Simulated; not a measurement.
# The cost of calculations on CH2Ge2O

CH2Ge2O has 6 atoms, and is taken here as neutral and with spin multiplicity 1. A run at the r²SCAN-D4/def2-SVP level (102 basis functions) took 6.9 s, on 1 thread of an AMD EPYC (Zen 3). Every run below took under ten seconds.

Neighbour distances: Ge–O 1.59 Å, Ge–C 1.82 Å, C–H 1.09 Å. No bond of normal length joins CH2Ge and GeO, which come within 2.85 Å. Single points, run with an electronic-structure code. Each one ran with 1 thread of an AMD EPYC (Zen 3).
- r²SCAN-D4 (def2-SVP, 102 functions; no search from other starts): 6.9 s; energy −4267.78128 hartree, HOMO–LUMO gap 1.85 eV
- HF (STO-3G, 48 functions): 2.0 s; energy −4215.75264 hartree

No cost ratio is given, since the runs differ in settings.

The r²SCAN-D4/def2-SVP run was launched with `dft run input.yaml --threads 1 --pin off --max-ram 2610MiB --events-out events.jsonl --progress --plain --runs-dir runs`.

Times are wall-clock times, each measured once on a host shared with other jobs, which makes it rough. The times of the program are those of a development build of December 2026. Unless noted, its times include a search for a lower state from other starts. The results hold for the settings shown, and need not be converged.
